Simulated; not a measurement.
# Timings for Ga31SiP32: PBE, HSE06 and more

The system is a supercell of composition Ga31SiP32 with a charge of +1 per cell. A run at the HSE06 level (64 atoms, 1×1×1 shifted k mesh) needed 22 s, on one NVIDIA GB200 GPU and 8 threads of an Arm Neoverse V2. Every run below took under a minute.

Cell: 64 atoms, edges of 10.877 Å, angles of 90°, 20.11 Å³ per atom. Single points with forces, populations and analysis of states, run with an electronic-structure code. Settings: a 1×1×1 shifted k mesh; no spin polarisation; symmetry off.
- PBE (plane waves to 420 eV with PAW): 20 s on one NVIDIA H100 GPU and 2 threads of an AMD EPYC 7R13 (Zen 3); gap 1.92 eV, largest force 0.097 eV/Å
- r²SCAN (plane waves to 500 eV with PAW): 24 s on one NVIDIA H100 GPU and 2 threads of an AMD EPYC 7R13 (Zen 3); gap 2.25 eV, largest force 0.067 eV/Å
- HSE06 (plane waves to 420 eV with PAW): 22 s on one NVIDIA GB200 GPU and 8 threads of an Arm Neoverse V2; gap 2.72 eV, largest force 0.139 eV/Å

No ratio to PBE is drawn for r²SCAN or HSE06, since the runs differ in hardware or settings. From PBE to HSE06 the gap goes from 1.92 to 2.72 eV.

The HSE06 run was launched with `dft run in.yaml --threads 8 --pin off --max-ram 118750MiB --runs-dir r --events-out ev --progress --plain --backend cuda --devices 0, --max-vram 170GiB`.

Times are wall-clock times, each measured once on a shared host, where other jobs can slow it. Other jobs may have used the GPU too. The times of the program are those of a development build of December 2026. Gaps lie between the cell's highest filled and lowest empty level on the k mesh. The results hold for the settings shown, and need not be converged.
